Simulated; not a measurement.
The cost of calculations on SnSiH3ClF2

SnSiH3ClF2 has 8 atoms, and is taken here with a charge of +1 and with spin multiplicity 2. A run at the CCSD(T)/def2-SVP level (105 basis functions) needed 10 min, on 1 thread of an Arm Neoverse V2.

Neighbour distances: Sn–Cl 2.30 Å, Sn–Si 2.56 Å, Sn–F 1.91 Å, Si–H 1.48 Å. Single points, computed with an electronic-structure code. Settings: def2-SVP (105 functions); unrestricted; core potential. Each run used 1 thread of an Arm Neoverse V2.

Method   Energy (hartree)  Correlation energy (hartree)  Wall time  Notes
PBE      −1164.25896       –                             33 s
SVWN5    −1160.52776       –                             17 s
r²SCAN   −1164.72663       –                             82 s
HF       −1161.70281       –                             39 s
B3LYP    −1164.88406       –                             49 s
BHLYP    −1164.61956       –                             61 s
PBE0     −1164.31576       –                             49 s
MP2      −1162.39372       −0.69091                      1.9 min    16 frozen orbitals
CCSD(T)  −1162.46528       −0.76246                      10 min     16 frozen orbitals

No ratio to PBE is drawn for the higher levels, because of different settings or searches for a lower state. MP2 gives 91 % of the correlation energy of CCSD(T). The T1 diagnostic reaches 0.069, so coupled cluster is less dependable here than usual.

The CCSD(T) run was launched with:
    dft run job.yaml --threads 1 --pin off --max-ram 2610MiB --events-out events.jsonl --progress --plain --runs-dir runs

Each time is the wall time of a single run on a host shared with other jobs, which makes it rough. The program was a development build of December 2026, and later builds may differ in speed. Unless noted, its times include a search for a lower state from other starts. Results belong to these settings; their convergence is not shown here.
